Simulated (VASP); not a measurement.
# ReRh: results and run times by method

The system is a crystal of composition ReRh. A run at the r²SCAN level (2 atoms, 20×20×14 k mesh) took 16 min in VASP, with 1 MPI rank on an AMD EPYC (Zen 5).

Cell: 2 atoms, space group P4/mmm, edges of 2.696, 2.696 and 3.953 Å, angles of 90°, 14.36 Å³ per atom. Single points with forces and stress, run with VASP 6.6.1. Settings: a 20×20×14 k mesh; no spin polarisation.
- PBE (plane waves to 520 eV with PAW (Re, Rh_pv)): 3.0 min with 1 MPI rank on an Intel Xeon; no gap, pressure −0.1 GPa
- r²SCAN (plane waves to 660 eV with PAW (Re, Rh_pv)): 16 min with 1 MPI rank on an AMD EPYC (Zen 5); no gap, pressure −5.7 GPa

No cost ratio is given, since the runs differ in hardware and settings. The time of r²SCAN includes a first step with PBE, which took 4.6 min.

Each step of the r²SCAN run was launched with `mpirun -np 1 vasp_std > vasp.out`.

Each time is the wall time of a single run on a host shared with other jobs, which makes it rough. The results hold for the settings shown, and need not be converged.
